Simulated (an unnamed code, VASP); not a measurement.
# Na5Li3F8: results and run times by method

The system is a periodic cell of composition Na5Li3F8. A run at the HSE06 level (64 atoms, 1×1×1 shifted k mesh) took 15 s in the unnamed code, on one NVIDIA GB300 GPU and 8 threads of an Arm Neoverse V2.

Cell: 64 atoms, space group P1, edges of 8.920 Å, angles of 90°, 11.09 Å³ per atom. Single point with forces, populations and analysis of states, run with the unnamed code. Settings: plane waves to 420 eV with PAW; a 1×1×1 shifted k mesh; no spin polarisation; symmetry off. HSE06 took 15 s on one NVIDIA GB300 GPU and 8 threads of an Arm Neoverse V2. Result: gap 9.47 eV, largest force 0.048 eV/Å.

The cell is the same as above. Single point with forces and stress, run with VASP 6.6.1. Settings: plane waves to 520 eV with PAW (F, Li_sv, Na_pv); a 1×1×1 shifted k mesh; no spin polarisation; symmetry off. PBEsol result: gap 7.13 eV, largest force 0.021 eV/Å.

The HSE06 run was launched with `dft run in.yaml --threads 8 --pin off --max-ram 118750MiB --runs-dir r --events-out ev --progress --plain --backend cuda --devices 0,`.

Times are wall-clock times, each measured once on a host shared with other jobs, which makes it rough. Other jobs may have used the GPU too. The times of the unnamed code are those of a development build of December 2026. Gaps are read on the k mesh, which can miss the band edges. The 1×1×1 mesh is coarse, and a denser one would cost more. The results hold for the settings shown, and need not be converged.
